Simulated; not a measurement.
# The cost of calculations on C5H8N2Si

C5H8N2Si (SMILES Nc1cnccc1[SiH3]) has 16 atoms, and is taken here as neutral and with spin multiplicity 1. A run at the CCSD(T)/def2-SVP level (156 basis functions) needed 3.8 min, on 2 threads of an AMD EPYC (Zen 3). Every run below took under five minutes.

Neighbour distances include: Si–C 1.88 Å, C–N 1.33 to 1.38 Å, C–C 1.40 to 1.42 Å, Si–H 1.50 to 1.51 Å. Single points, computed with an electronic-structure code. Each one ran with 2 threads of an AMD EPYC (Zen 3).
- MP2 (def2-TZVPP, 371 functions; 12 frozen orbitals): 92 s; energy −593.26144 hartree, correlation energy −1.32565 hartree
- CCSD(T) (def2-SVP, 156 functions; 12 frozen orbitals): 3.8 min; energy −592.68362 hartree, correlation energy −1.18501 hartree

No ratio is drawn from the two times, since the runs differ in settings.

Another geometry was used too. Neighbour distances include: Si–C 1.89 Å, C–N 1.32 to 1.38 Å, C–C 1.38 to 1.40 Å, Si–H 1.46 to 1.47 Å. Single point, computed with an electronic-structure code. Settings: def2-SVP (156 functions); no search from other starts. r²SCAN-D4 took 12 s on 2 threads of an AMD EPYC (Zen 3). Result: energy −593.82123 hartree, HOMO–LUMO gap 3.87 eV.

The CCSD(T)/def2-SVP run was launched with `dft run input.yaml --threads 2 --pin off --max-ram 5220MiB --events-out events.jsonl --progress --plain --runs-dir runs`.

Each time is the wall time of a single run on a shared host, where other jobs can slow it. The program was a development build of December 2026, and later builds may differ in speed. Unless noted, its times include a search for a lower state from other starts. Results belong to these settings; their convergence is not shown here.
